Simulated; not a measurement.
# CH3FSZn: results and run times by method

CH3FSZn (SMILES FC[S][ZnH]) has 7 atoms, and is taken here as neutral and with spin multiplicity 1. A run at the CCSD(T)/def2-TZVP level (165 basis functions) took 3.5 min, on 2 threads of an AMD EPYC (Zen 3). Every run below took under five minutes.

Neighbour distances include: Zn–S 2.26 Å, C–S 1.81 Å, C–F 1.40 Å, Zn–H 1.49 Å. Single points, run with an electronic-structure code. Hardware for each run: 2 threads of an AMD EPYC (Zen 3).
- r²SCAN-D4 (def2-SVP, 92 functions; no search from other starts): 3.6 s; energy −2316.74844 hartree
- HF (STO-3G, 40 functions): 1.8 s; energy −2287.56082 hartree

No cost ratio is given, since the runs differ in settings.

Another geometry was used too. Neighbour distances include: Zn–S 2.23 Å, C–S 1.82 Å, C–F 1.42 Å, Zn–H 1.54 Å. Single point, run with an electronic-structure code. Settings: def2-TZVP (165 functions). CCSD(T) (12 frozen orbitals) took 3.5 min on 2 threads of an AMD EPYC (Zen 3). Result: energy −2315.70689 hartree, correlation energy −1.24447 hartree.

The CCSD(T)/def2-TZVP run was launched with `dft run input.yaml --threads 2 --pin off --max-ram 4350MiB --events-out events.jsonl --progress --plain --runs-dir runs`.

Times are wall-clock times, each measured once on a shared host, where other jobs can slow it. The program was a development build of December 2026, and later builds may differ in speed. Unless noted, its times include a search for a lower state from other starts. Results belong to these settings; their convergence is not shown here.
